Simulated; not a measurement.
# Timings for Si3NH4F: r²SCAN, CCSD(T) and more

Si3NH4F (SMILES F[SiH]1[Si-]=[NH+][SiH2]1) has 9 atoms, and is taken here as neutral and with spin multiplicity 1. A run at the CCSD(T)/def2-SVP level (102 basis functions) needed 3.3 s, on 2 threads of an Intel Xeon 6975P-C (Granite Rapids). Every run below took under ten seconds.

Neighbour distances include: Si–Si 2.35 to 2.46 Å, Si–F 1.64 Å, Si–N 1.75 to 1.79 Å, Si–H 1.50 Å. Single points, run with an electronic-structure code. Hardware for each run: 2 threads of an Intel Xeon 6975P-C (Granite Rapids).

| Method | Basis | Energy (hartree) | Correlation energy (hartree) | Wall time | Notes |
| --- | --- | --- | --- | --- | --- |
| MP2 | def2-TZVPP (244 functions) | −1023.96169 | −0.78918 | 4.2 s | 17 frozen orbitals |
| CCSD(T) | def2-SVP (102 functions) | −1023.34859 | −0.68642 | 3.3 s | 17 frozen orbitals |

No cost ratio is given, since the runs differ in settings.

Another geometry was used too. Neighbour distances include: Si–Si 2.32 to 2.36 Å, Si–F 1.65 Å, Si–N 1.74 to 1.77 Å, Si–H 1.47 Å. Single point, computed with an electronic-structure code. Settings: def2-SVP (102 functions); no search from other starts. r²SCAN-D4 took 0.98 s on 2 threads of an Intel Xeon 6975P-C (Granite Rapids). Result: energy −1024.96556 hartree, HOMO–LUMO gap 2.23 eV.

The CCSD(T)/def2-SVP run was launched with `dft run input.yaml --threads 2 --pin off --max-ram 4350MiB --events-out events.jsonl --progress --plain --runs-dir runs`.

Each time is the wall time of a single run on a shared host, where other jobs can slow it. The program was a development build of December 2026, and later builds may differ in speed. Unless noted, its times include a search for a lower state from other starts. Results belong to these settings; their convergence is not shown here.
